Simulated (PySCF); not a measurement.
# The cost of calculations on C4H8F2Si

C4H8F2Si (SMILES FC1C[SiH2]C(F)C1) has 15 atoms, and is taken here as neutral and with spin multiplicity 1. An NMR calculation at the PBE0/pcSseg-1 level (166 basis functions) took 48 s in PySCF, on 1 thread of an Arm Neoverse N1. Every run below took under five minutes.

Neighbour distances include: Si–C 1.90 to 1.93 Å, C–F 1.38 to 1.39 Å, C–C 1.52 to 1.53 Å, Si–H 1.46 Å. NMR calculation with field gradients and fields on a grid, run with PySCF 2.14.0 (with in-house routines). Settings: pcSseg-1 (166 functions); density fitting. PBE0 took 48 s on 1 thread of an Arm Neoverse N1. Result: mean C shielding 124.1 ppm, mean H shielding 28.37 ppm, HOMO–LUMO gap 8.67 eV.

Another geometry was used too. Neighbour distances include: Si–C 1.90 to 1.93 Å, C–F 1.38 to 1.39 Å, C–C 1.52 to 1.53 Å, Si–H 1.49 Å. TDDFT calculation with polarisability, computed with PySCF 2.14.0 (with in-house routines). Settings: def2-SVPD (214 functions); density fitting; continuum solvent, chloroform. CAM-B3LYP (6 singlets) took 62 s on 1 thread of an Arm Neoverse V1. Result: lowest singlet excitation 7.55 eV, HOMO–LUMO gap 10.92 eV.

Times are wall-clock times, each measured once on a host shared with other jobs, which makes it rough. The results hold for the settings shown, and need not be converged.
